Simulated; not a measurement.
# What PBE and PBE0 cost for C2H6O2S2W

C2H6O2S2W has 13 atoms, and is taken here as neutral and with spin multiplicity 3, which need not be its ground state. A run at the PBE0-D4/def2-TZVP level (274 basis functions) finished in 34 s, on 4 threads of an Intel Xeon Platinum 8259CL (Cascade Lake).

Neighbour distances: W–S 2.16 Å, W–O 1.87 Å, C–O 1.41 Å, C–H 1.11 Å. Single points, run with an electronic-structure code. Settings: def2-TZVP (274 functions); unrestricted; no search from other starts; core potential. Each run used 4 threads of an Intel Xeon Platinum 8259CL (Cascade Lake).
- PBE-D4 (started from an earlier run): 11 s; energy −1093.42791 hartree
- r²SCAN-D4 (started from an earlier run): 22 s; energy −1093.84110 hartree
- PBE0-D4: 34 s; energy −1093.42850 hartree

No ratio to PBE-D4 is drawn for r²SCAN-D4 or PBE0-D4, because of different settings or a start from an earlier run.

The PBE0-D4 run was launched with `dft run in.yaml --threads 4 --pin off --events-out ev --progress --plain --max-ram 8704MiB`.

Times are wall-clock times, each measured once on a host shared with other jobs, which makes it rough. The program was a development build of December 2026, and later builds may differ in speed. The results hold for the settings shown, and need not be converged.
